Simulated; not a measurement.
The cost of calculations on C3H4BClO3

C3H4BClO3 has 12 atoms, and is taken here with a charge of +1 and with spin multiplicity 2. A run at the r²SCAN-D3(BJ)-ATM/aug-cc-pVTZ level (464 basis functions) took 45 s, on 8 threads of an AMD EPYC 7B13 (Zen 3).

Neighbour distances include: B–Cl 1.85 Å, C–O 1.27 Å, B–O 1.38 to 1.52 Å, C–C 1.38 Å. Single points with forces, run with an electronic-structure code. Settings: unrestricted.

Method             Basis                        Energy (hartree)  Wall time  Hardware
r²SCAN-D3(BJ)-ATM  aug-cc-pVTZ (464 functions)  −827.17545        45 s       8 threads, AMD EPYC 7B13 (Zen 3)
r²SCAN0            STO-3G (48 functions)        −817.26053        11 s       4 threads, Arm Neoverse V2

No cost ratio is given, since the runs differ in hardware and settings.

The r²SCAN-D3(BJ)-ATM/aug-cc-pVTZ run was launched with:
    dft run in.yaml --threads 8 --pin off --events-out ev --progress --plain --max-ram 18278MiB

Times are wall-clock times, each measured once on a shared host, where other jobs can slow it. The program was a development build of December 2026, and later builds may differ in speed. Unless noted, its times include a search for a lower state from other starts. Results belong to these settings; their convergence is not shown here.
